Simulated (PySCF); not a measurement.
# What PBE and CCSD(T) cost for C3H10AlF

C3H10AlF has 15 atoms, and is taken here as neutral and with spin multiplicity 1. A run at the CCSD(T)/def2-TZVP level (221 basis functions) needed 9.1 min in PySCF, on 2 threads of an Intel Xeon 6975P-C (Granite Rapids).

Neighbour distances: Al–F 2.01 Å, Al–C 1.95 to 2.06 Å, F–H 1.01 Å, C–H 1.09 to 1.10 Å. The geometry comes from a search for a transition state. Single points, run with PySCF 2.14.0. Settings: density fitting.

| Method | Basis | Energy (hartree) | Correlation energy (hartree) | HOMO–LUMO gap (eV) | Dipole (D) | Wall time | Hardware | Notes |
| --- | --- | --- | --- | --- | --- | --- | --- | --- |
| PBE-D4 | def2-TZVPP (306 functions) | −462.33435 | – | 5.99 | 1.26 | 35 s | 2 threads, Intel Xeon Platinum 8259CL (Cascade Lake) |  |
| SVWN5 | def2-TZVPP (306 functions) | −459.89542 | – | 5.94 | 1.31 | 26 s | 2 threads, Intel Xeon Platinum 8259CL (Cascade Lake) |  |
| r²SCAN-D4 | def2-TZVPP (306 functions) | −462.59603 | – | 6.77 | 1.30 | 62 s | 2 threads, Intel Xeon Platinum 8259CL (Cascade Lake) |  |
| B3LYP-D4 | def2-TZVPP (306 functions) | −462.78786 | – | 7.52 | 1.28 | 28 s | 2 threads, Intel Xeon Platinum 8259CL (Cascade Lake) |  |
| PBE0-D4 | def2-TZVPP (306 functions) | −462.38130 | – | 8.03 | 1.30 | 27 s | 2 threads, Intel Xeon Platinum 8259CL (Cascade Lake) |  |
| ωB97M-V | def2-TZVPP (306 functions) | −462.61018 | – | 11.56 | 1.28 | 2.7 min | 2 threads, Intel Xeon Platinum 8259CL (Cascade Lake) |  |
| PBE-QIDH | def2-TZVPP (306 functions) | −462.25979 | – | – | – | 28 s | 2 threads, Intel Xeon Platinum 8259CL (Cascade Lake) | 9 frozen orbitals |
| MP2 | def2-TZVPP (306 functions) | −461.79881 | −0.91121 | – | – | 6.3 s | 2 threads, Intel Xeon Platinum 8259CL (Cascade Lake) | 9 frozen orbitals |
| CCSD(T) | def2-SVP (124 functions) | −461.34724 | −0.80232 | – | – | 86 s | 2 threads, Intel Xeon Platinum 8259CL (Cascade Lake) | 9 frozen orbitals |
| CCSD(T) | def2-TZVP (221 functions) | −461.85170 | −0.96897 | – | – | 9.1 min | 2 threads, Intel Xeon 6975P-C (Granite Rapids) | 9 frozen orbitals |

At the same numerical settings on the same kind of machine, ωB97M-V/def2-TZVPP took about 4.7 times as long as PBE-D4/def2-TZVPP, PBE-QIDH/def2-TZVPP about 0.80 times and MP2/def2-TZVPP about 0.18 times. A ratio under one can come from fewer iterations or a quieter host. No ratio to PBE-D4/def2-TZVPP is drawn for CCSD(T)/def2-SVP or CCSD(T)/def2-TZVP, since the runs differ in hardware or settings.

The CCSD(T)/def2-TZVP run was launched with `python input.py`.

Each time is the wall time of a single run on a host shared with other jobs, which makes it rough. The results hold for the settings shown, and need not be converged.
